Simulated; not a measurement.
# What PBE and HSE06 cost for Mg5Zn43O48

The system is a periodic cell of composition Mg5Zn43O48. A run at the HSE06 level (192 atoms, 1×1×1 k mesh) took 3.0 min, on one NVIDIA GB300 GPU and 32 threads of an Arm Neoverse V2. Every run below took under five minutes.

Cell: 192 atoms, space group P1, edges of 12.922, 16.812 and 10.419 Å, angles of 90°, 11.79 Å³ per atom. Single points with forces, populations and analysis of states, run with an electronic-structure code. Settings: a 1×1×1 k mesh; no spin polarisation. Each run used one NVIDIA GB300 GPU and 32 threads of an Arm Neoverse V2.
- PBE (plane waves to 420 eV with PAW): 7.6 s; gap 1.03 eV, largest force 0.217 eV/Å
- r²SCAN (plane waves to 500 eV with PAW): 11 s; gap 1.47 eV, largest force 0.117 eV/Å
- HSE06 (plane waves to 420 eV with PAW): 3.0 min; gap 2.77 eV, largest force 0.176 eV/Å

No ratio to PBE is drawn for r²SCAN or HSE06, because of different settings or a GPU on a shared host. From PBE to HSE06 the gap goes from 1.03 to 2.77 eV.

The HSE06 run was launched with `dft run in.yaml --threads 32 --pin off --max-ram 171000MiB --runs-dir r --events-out ev --progress --plain --backend cuda --devices 0,`.

Each time is the wall time of a single run on a host shared with other jobs, which makes it rough. Other jobs may have used the GPU too. The times of the program are those of a development build of December 2026. Gaps are read on the k mesh, which can miss the band edges. The results hold for the settings shown, and need not be converged.
